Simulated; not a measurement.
# What PBEsol and HSE06 cost for Hf32NO63

The system is a supercell of composition Hf32NO63 with a charge of −1 per cell. A relaxation of the atoms at the HSE06 level (96 atoms, 1×1×1 shifted k mesh) needed 78 s, on one NVIDIA GB200 GPU and 8 threads of an Arm Neoverse V2. Every run below took under five minutes.

Starting cell: 96 atoms, edges of 10.192, 10.353 and 10.541 Å, angles of 90°, 99.6° and 90°, 11.42 Å³ per atom. Relaxation of the atoms, run with an electronic-structure code. Further output: populations and analysis of states. Settings: plane waves to 420 eV with PAW; a 1×1×1 shifted k mesh; no spin polarisation; symmetry off. HSE06 took 78 s on one NVIDIA GB200 GPU and 8 threads of an Arm Neoverse V2. Result: gap 5.51 eV.

Starting cell: 96 atoms, edges of 10.192, 10.353 and 10.541 Å, angles of 90°, 99.6° and 90°, 11.42 Å³ per atom. Its atoms' positions may differ from those above. Relaxation of the atoms, run with an electronic-structure code. Further output: populations. Settings: plane waves to 420 eV with PAW; a 1×1×1 shifted k mesh; no spin polarisation; symmetry off. PBEsol took 6.1 s on one NVIDIA GB200 GPU and 8 threads of an Arm Neoverse V2. Result: gap 3.94 eV.

The HSE06 run was launched with `dft run in.yaml --threads 8 --pin off --max-ram 118750MiB --runs-dir r --events-out ev --progress --plain --backend cuda --devices 0, --max-vram 170GiB`.

Times are wall-clock times, each measured once on a host shared with other jobs, which makes it rough. Other jobs may have used the GPU too. The times of the program are those of a development build of December 2026. Gaps lie between the cell's highest filled and lowest empty level on the k mesh. The results hold for the settings shown, and need not be converged.
